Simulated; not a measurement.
BH2SCl3: results and run times by method

BH2SCl3 has 7 atoms, and is taken here with a charge of +1 and with spin multiplicity 2. A run at the PBE0-D4/def2-TZVP level (191 basis functions) took 24 s, on 4 threads of an Arm Neoverse V1, building on an earlier run. Every run below took under a minute.

Neighbour distances: B–Cl 1.80 Å, B–S 2.16 Å, S–H 1.35 Å. Single points, computed with an electronic-structure code. Settings: def2-TZVP (191 functions); unrestricted; no search from other starts; started from an earlier run. Each run used 4 threads of an Arm Neoverse V1.

Method     Energy (hartree)  Wall time
PBE-D4     −1803.89613       4.5 s
r²SCAN-D4  −1804.52191       20 s
PBE0-D4    −1804.02466       24 s

No ratio to PBE-D4 is drawn for r²SCAN-D4 or PBE0-D4, because of a start from an earlier run.

The PBE0-D4 run was launched with:
    dft run in.yaml --threads 4 --pin off --events-out ev --progress --plain --max-ram 3916MiB

Each time is the wall time of a single run on a host shared with other jobs, which makes it rough. The program was a development build of December 2026, and later builds may differ in speed. Results belong to these settings; their convergence is not shown here.
